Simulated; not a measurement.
# Timings for BGePH2: HF and r²SCAN

BGePH2 (SMILES [BH2][Ge]#[P]) has 5 atoms, and is taken here as neutral and with spin multiplicity 1. A run at the r²SCAN-D4/def2-SVP level (74 basis functions) needed 1.2 s, on 2 threads of an Arm Neoverse V1.

Neighbour distances: Ge–P 2.08 Å, B–Ge 1.97 Å, B–H 1.17 Å. Single points, run with an electronic-structure code. Each one ran with 2 threads of an Arm Neoverse V1.

| Method | Basis | Energy (hartree) | Wall time | Notes |
| --- | --- | --- | --- | --- |
| r²SCAN-D4 | def2-SVP (74 functions) | −2443.89527 | 1.2 s | no search from other starts |
| HF | STO-3G (34 functions) | −2414.07933 | 0.14 s |  |

No cost ratio is given, since the runs differ in settings.

The r²SCAN-D4/def2-SVP run was launched with `dft run input.yaml --threads 2 --pin off --max-ram 4350MiB --events-out events.jsonl --progress --plain --runs-dir runs`.

Each time is the wall time of a single run on a host shared with other jobs, which makes it rough. The program was a development build of December 2026, and later builds may differ in speed. Unless noted, its times include a search for a lower state from other starts. Results belong to these settings; their convergence is not shown here.
